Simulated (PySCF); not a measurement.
# C5H2F3N3: results and run times by method

C5H2F3N3 (SMILES FC(F)(F)C#Cc1ncn[nH]1) has 13 atoms, and is taken here as neutral and with spin multiplicity 1. An NMR calculation at the PBE0/pcSseg-1 level (197 basis functions) finished in 30 s in PySCF, on 1 thread of an Arm Neoverse V1. Every run below took under a minute.

Neighbour distances include: C–F 1.34 Å, N–N 1.33 Å, C–N 1.32 to 1.36 Å, C–C 1.20 to 1.45 Å. NMR calculations, computed with PySCF 2.14.0 (with in-house routines). Settings: density fitting. Hardware for each run: 1 thread of an Arm Neoverse V1.

| Method | Basis | Mean C shielding (ppm) | Mean H shielding (ppm) | HOMO–LUMO gap (eV) | Wall time | Notes |
| --- | --- | --- | --- | --- | --- | --- |
| PW91 | pcSseg-0 (103 functions) | 63.5 | 24.25 | 3.91 | 15 s |  |
| PBE0 | pcSseg-1 (197 functions) | 68.2 | 22.36 | 6.14 | 30 s | also field gradients |

No ratio is drawn from the two times, since the runs differ in settings.

Times are wall-clock times, each measured once on a host shared with other jobs, which makes it rough. The results hold for the settings shown, and need not be converged.
